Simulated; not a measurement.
# TiSe2: results and run times by method

The system is a crystal of composition TiSe2. A relaxation of cell and atoms at the r²SCAN+U level (6 atoms, 6×6×6 k mesh) took 8.7 min, on 1 thread of an Arm Neoverse V1. Every run below took under ten minutes.

Starting cell: 6 atoms, space group I4_1/amd, edges of 4.667, 4.667 and 6.793 Å, angles of 110.1°, 110.1° and 90°, 21.55 Å³ per atom. Relaxation of cell and atoms, computed with an electronic-structure code. Settings: plane waves to 500 eV with PAW; a 6×6×6 k mesh; no spin polarisation. r²SCAN+U (U = 4 eV on Ti) took 8.7 min on 1 thread of an Arm Neoverse V1. Result: relaxed volume 25.35 Å³/atom, gap 0.51 eV.

Starting cell: 6 atoms, space group I4_1/amd, edges of 5.107, 5.107 and 7.015 Å, angles of 111.3°, 111.3° and 90°, 26.14 Å³ per atom. Relaxation of cell and atoms, run with an electronic-structure code. Settings: plane waves to 420 eV with PAW; an 8×8×8 k mesh; no spin polarisation. PBE+U (U = 4 eV on Ti) took 6.1 min on 1 thread of an Intel Xeon Platinum 8488C (Sapphire Rapids). Result: relaxed volume 25.89 Å³/atom, gap 0.37 eV.

The r²SCAN+U run was launched with `dft run input.yaml --threads 1 --pin off --max-ram 2560MiB --backend cpu --events-out ev --progress --plain --runs-dir out`.

Each time is the wall time of a single run on a host shared with other jobs, which makes it rough. The program was a development build of December 2026, and later builds may differ in speed. Gaps are read on the k mesh, which can miss the band edges. The results hold for the settings shown, and need not be converged.
